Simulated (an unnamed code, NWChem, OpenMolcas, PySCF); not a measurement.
# How long does CCSD(T) take for C2H7NSi?

C2H7NSi has 11 atoms, and is taken here with a charge of +1 and with spin multiplicity 2. A run at the CCSD(T)/def2-SVP level (95 basis functions) took 1.7 min in the unnamed code, on 1 thread of an Arm Neoverse V2.

Neighbour distances include: Si–C 1.85 to 1.86 Å, C–N 1.44 Å, C–C 1.54 Å, Si–H 1.48 Å. Single points, computed with the unnamed code. Settings: def2-SVP (95 functions); unrestricted. Hardware for each run: 1 thread of an Arm Neoverse V2.

| Method | Energy (hartree) | Correlation energy (hartree) | Wall time | Notes |
| --- | --- | --- | --- | --- |
| PBE | −423.79493 | – | 12 s |  |
| revPBE | −424.02592 | – | 12 s |  |
| r²SCAN | −424.01065 | – | 25 s |  |
| HF | −422.64811 | – | 8.1 s |  |
| B3LYP | −424.13726 | – | 15 s |  |
| PBE0 | −423.83496 | – | 16 s |  |
| ωB97M-V | −424.01443 | – | 2.5 min |  |
| B2PLYP | −423.83090 | – | 18 s | 8 frozen orbitals |
| MP2 | −423.17707 | −0.52896 | 7.5 s | 8 frozen orbitals |
| RPA@PBE | −423.52880 | −0.91969 | 21 s | 8 frozen orbitals |
| CCSD(T) | −423.25028 | −0.60217 | 1.7 min | 8 frozen orbitals |

No ratio to PBE is drawn for the higher levels, because of different settings or searches for a lower state. MP2 gives 88 % of the correlation energy of CCSD(T). The T1 diagnostic reaches 0.053, so coupled cluster is less dependable here than usual.

The geometry is the same as above. Single points, computed with OpenMolcas 26.06. Settings: def2-SVP (95 functions); unrestricted. Hardware for each run: 1 thread of an AMD EPYC 7R43 (Zen 3).

| Method | Energy (hartree) |
| --- | --- |
| PBE | −423.79493 |
| r²SCAN | −424.01066 |
| HF | −422.64811 |
| PBE0 | −423.83496 |

The geometry is the same as above. Single points, run with PySCF 2.14.0. Settings: def2-SVP (95 functions); unrestricted. Hardware for each run: 1 thread of an Arm Neoverse V2.

| Method | Energy (hartree) | Correlation energy (hartree) | Notes |
| --- | --- | --- | --- |
| PBE | −423.79493 | – |  |
| r²SCAN | −424.01064 | – |  |
| PBE0 | −423.83496 | – |  |
| CCSD(T) | −423.25028 | −0.60217 | 8 frozen orbitals |

The T1 diagnostic reaches 0.053, so coupled cluster is less dependable here than usual.

The geometry is the same as above. Single points, computed with NWChem 7.3.0. Settings: def2-SVP (95 functions); unrestricted. Each one ran with 1 thread of an Intel Xeon Platinum 8259CL (Cascade Lake).

| Method | Energy (hartree) | Correlation energy (hartree) | Notes |
| --- | --- | --- | --- |
| SVWN5 | −421.75928 | – |  |
| HF | −422.64811 | – |  |
| PBE0 | −423.83496 | – |  |
| MP2 | −423.17707 | −0.52896 | 8 frozen orbitals |

The CCSD(T) (unnamed code) run was launched with `dft run run.yaml --threads 1 --pin off --max-ram 3480MiB --events-out events.jsonl --progress --plain --runs-dir runs`.

Each time is the wall time of a single run on a shared host, where other jobs can slow it. The unnamed code was a development build of December 2026, and later builds may differ in speed. Unless noted, its times include a search for a lower state from other starts. Results belong to these settings; their convergence is not shown here.
